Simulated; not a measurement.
# CH5InSi2: results and run times by method

CH5InSi2 has 9 atoms, and is taken here as neutral and with spin multiplicity 1. A run at the r²SCAN-D4/def2-SVP level (101 basis functions) finished in 1.8 s, on 2 threads of an Intel Xeon Platinum 8375C (Ice Lake). Every run below took under ten seconds.

Neighbour distances include: In–Si 2.79 to 3.11 Å, In–C 2.37 Å, Si–Si 2.33 Å, Si–H 1.52 to 1.56 Å. Single points, computed with an electronic-structure code. Hardware for each run: 2 threads of an Intel Xeon Platinum 8375C (Ice Lake).
- r²SCAN-D4 (def2-SVP, 101 functions; no search from other starts; core potential): 1.8 s; energy −809.89859 hartree, HOMO–LUMO gap 1.07 eV
- HF (STO-3G, 55 functions): 0.80 s; energy −6294.21613 hartree

No cost ratio is given, since the runs differ in settings.

The r²SCAN-D4/def2-SVP run was launched with `dft run input.yaml --threads 2 --pin off --max-ram 4350MiB --events-out events.jsonl --progress --plain --runs-dir runs`.

Each time is the wall time of a single run on a host shared with other jobs, which makes it rough. The times of the program are those of a development build of December 2026. Unless noted, its times include a search for a lower state from other starts. Results belong to these settings; their convergence is not shown here.
